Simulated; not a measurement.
# La8AgAl8O24 at 2 levels of theory: results, times and hardware

The system is a supercell of composition La8AgAl8O24. A run at the PBE0 level (41 atoms, 1×1×1 shifted k mesh) took 3.0 min, on 8 threads of an Arm Neoverse V1, building on an earlier run.

Cell: 41 atoms, edges of 5.395, 10.789 and 10.789 Å, angles of 60.2°, 10.88 Å³ per atom. Single points with forces, run with an electronic-structure code. Settings: plane waves to 420 eV with PAW (an earlier set); a 1×1×1 shifted k mesh; spin-polarised; total moment held. Each one ran with 8 threads of an Arm Neoverse V1.
- PBE: 9.7 s; gap 0.20 eV, largest force 41.736 eV/Å, net moment 1.00 μB
- PBE0 (started from an earlier run): 3.0 min; gap 1.46 eV, largest force 41.705 eV/Å, net moment 1.00 μB

No ratio is drawn from the two times, since the runs differ in settings. From PBE to PBE0 the gap goes from 0.20 to 1.46 eV. At one k point in this cell, the results of PBE0 may be off. The forces show that the atoms are well away from equilibrium.

The PBE0 run was launched with `dft run input.yaml --threads 8 --pin off --max-ram 18841MiB --backend cpu --events-out ev --progress --plain --runs-dir out`.

Each time is the wall time of a single run on a host shared with other jobs, which makes it rough. The program was a development build of December 2026, and later builds may differ in speed. With spin, its times can include a search for a lower state. Gaps lie between the cell's highest filled and lowest empty level on the k mesh. The 1×1×1 mesh is coarse, and a denser one would cost more. Results belong to these settings; their convergence is not shown here.
